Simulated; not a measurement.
# V4GeS8 at 2 levels of theory: results, times and hardware

The system is a periodic cell of composition V4GeS8. A run at the r²SCAN level (13 atoms, 6×6×6 k mesh) needed 86 s, on 1 thread of an Intel Xeon 6975P-C (Granite Rapids). Every run below took under five minutes.

Cell: 13 atoms, edges of 6.860, 6.858 and 6.842 Å, angles of 60.1°, 60.1° and 59.8°, 17.51 Å³ per atom. Single points with forces, stress, populations and field gradients, computed with an electronic-structure code. Settings: a 6×6×6 k mesh; no spin polarisation. Hardware for each run: 1 thread of an Intel Xeon 6975P-C (Granite Rapids).
- PBE (plane waves to 420 eV with PAW): 39 s; no gap, pressure −0.5 GPa, largest force 0.392 eV/Å
- r²SCAN (plane waves to 500 eV with PAW): 86 s; no gap, pressure −2.1 GPa, largest force 0.523 eV/Å

No ratio is drawn from the two times, since the runs differ in settings.

The r²SCAN run was launched with `dft run input.yaml --threads 1 --pin off --max-ram 2560MiB --backend cpu --events-out ev --progress --plain --runs-dir out`.

Times are wall-clock times, each measured once on a host shared with other jobs, which makes it rough. The times of the program are those of a development build of December 2026. The results hold for the settings shown, and need not be converged.
